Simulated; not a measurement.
Timings for LiSi2H2O: PBE, CCSD(T) and more

LiSi2H2O has 6 atoms, and is taken here as neutral and with spin multiplicity 2. A run at the CCSD(T)/def2-TZVPP level (162 basis functions) finished in 82 s, on 2 threads of an Arm Neoverse V2. Every run below took under five minutes.

Neighbour distances include: Si–Si 2.30 Å, Si–O 1.57 Å, Li–Si 2.55 Å, Li–O 1.75 Å. Single points, computed with an electronic-structure code. Settings: def2-TZVPP (162 functions); unrestricted. Each run used 2 threads of an Arm Neoverse V2.

Method     Energy (hartree)  Correlation energy (hartree)  Wall time  Notes
PBE-D4     −662.61681        –                             4.3 s
r²SCAN-D4  −662.91603        –                             13 s
B3LYP-D4   −663.06565        –                             5.5 s
PBE0-D4    −662.66721        –                             5.5 s
ωB97M-V    −662.93558        –                             19 s
CCSD(T)    −661.96473        −0.54784                      82 s       11 frozen orbitals

No ratio to PBE-D4 is drawn for the higher levels, because of different settings or searches for a lower state.

The CCSD(T) run was launched with:
    dft run in.yaml --threads 2 --pin off --events-out ev --progress --plain --max-ram 4352MiB

Times are wall-clock times, each measured once on a shared host, where other jobs can slow it. The times of the program are those of a development build of December 2026. Unless noted, its times include a search for a lower state from other starts. Results belong to these settings; their convergence is not shown here.
